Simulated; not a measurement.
Timings for InSi2H2SF: r²SCAN and PBE0

InSi2H2SF has 7 atoms, and is taken here as neutral and with spin multiplicity 3, which need not be its ground state. A run at the PBE0/def2-TZVPD level (246 basis functions) finished in 46 s, on 2 threads of an Intel Xeon 6975P-C (Granite Rapids). Every run below took under a minute.

Neighbour distances include: In–S 2.85 Å, In–Si 2.96 Å, Si–S 2.15 to 2.49 Å, Si–Si 2.29 Å. Single point, computed with an electronic-structure code. Settings: def2-TZVPD (246 functions); unrestricted; core potential. PBE0 took 46 s on 2 threads of an Intel Xeon 6975P-C (Granite Rapids). Result: energy −1267.98511 hartree.

Another geometry was used too. Neighbour distances include: In–S 2.69 Å, In–Si 3.07 Å, Si–S 2.19 to 2.42 Å, Si–Si 2.30 Å. Single point, computed with an electronic-structure code. Settings: def2-SVP (104 functions); unrestricted; no search from other starts; core potential. r²SCAN-D4 took 3.6 s on 2 threads of an Intel Xeon 6975P-C (Granite Rapids). Result: energy −1267.91521 hartree.

The PBE0/def2-TZVPD run was launched with:
    dft run input.yaml --threads 2 --pin off --max-ram 4350MiB --events-out events.jsonl --progress --plain --runs-dir runs

Times are wall-clock times, each measured once on a shared host, where other jobs can slow it. The times of the program are those of a development build of December 2026. Unless noted, its times include a search for a lower state from other starts. The results hold for the settings shown, and need not be converged.
